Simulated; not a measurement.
# What PBE and PBE0 cost for MoO3Cl

MoO3Cl has 5 atoms, and is taken here with a charge of −1 and with spin multiplicity 3, which need not be its ground state. A run at the PBE0-D4/def2-TZVPD level (206 basis functions) finished in 20 s, on 4 threads of an Arm Neoverse V1. Every run below took under a minute.

Neighbour distances: Mo–Cl 2.37 Å, Mo–O 1.73 Å. Single points, run with an electronic-structure code. Settings: def2-TZVPD (206 functions); unrestricted; no search from other starts; core potential. Hardware for each run: 4 threads of an Arm Neoverse V1.

| Method | Energy (hartree) | Wall time | Notes |
| --- | --- | --- | --- |
| PBE-D4 | −753.98957 | 11 s | started from an earlier run |
| r²SCAN-D4 | −754.25836 | 29 s | started from an earlier run |
| PBE0-D4 | −753.93464 | 20 s |  |

No ratio to PBE-D4 is drawn for r²SCAN-D4 or PBE0-D4, because of different settings or a start from an earlier run. The highest filled level lies above zero in at least one run, where the extra charge is then held only by the finite basis.

The PBE0-D4 run was launched with `dft run in.yaml --threads 4 --pin off --events-out ev --progress --plain --max-ram 3916MiB`.

Times are wall-clock times, each measured once on a host shared with other jobs, which makes it rough. The times of the program are those of a development build of December 2026. Results belong to these settings; their convergence is not shown here.
